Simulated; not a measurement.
# Timings for OsRu3: PBE and r²SCAN

The system is a crystal of composition OsRu3. A relaxation of cell and atoms at the r²SCAN level (8 atoms, 9×9×10 k mesh) finished in 96 s, on 4 threads of an Arm Neoverse V1. Every run below took under five minutes.

Starting cell: 8 atoms, space group P6_3/mmc, edges of 5.461, 5.461 and 4.305 Å, angles of 90°, 90° and 120°, 13.90 Å³ per atom. Relaxations of cell and atoms, run with an electronic-structure code. Settings: no spin polarisation.

| Method | Basis | k mesh | Relaxed volume (Å³/atom) | Gap (eV) | Wall time | Hardware |
| --- | --- | --- | --- | --- | --- | --- |
| PBE | PAW, 420 eV | 12×12×10 | 13.89 | none | 4.0 min | 1 thread, Arm Neoverse V1 |
| r²SCAN | PAW, 500 eV | 9×9×10 | 13.62 | none | 96 s | 4 threads, Arm Neoverse V1 |

No ratio is drawn from the two times, since the runs differ in hardware and settings.

The r²SCAN run was launched with `dft run input.yaml --threads 4 --pin off --max-ram 8192MiB --backend cpu --events-out ev --progress --plain --runs-dir out`.

Each time is the wall time of a single run on a shared host, where other jobs can slow it. The times of the program are those of a development build of December 2026. The results hold for the settings shown, and need not be converged.
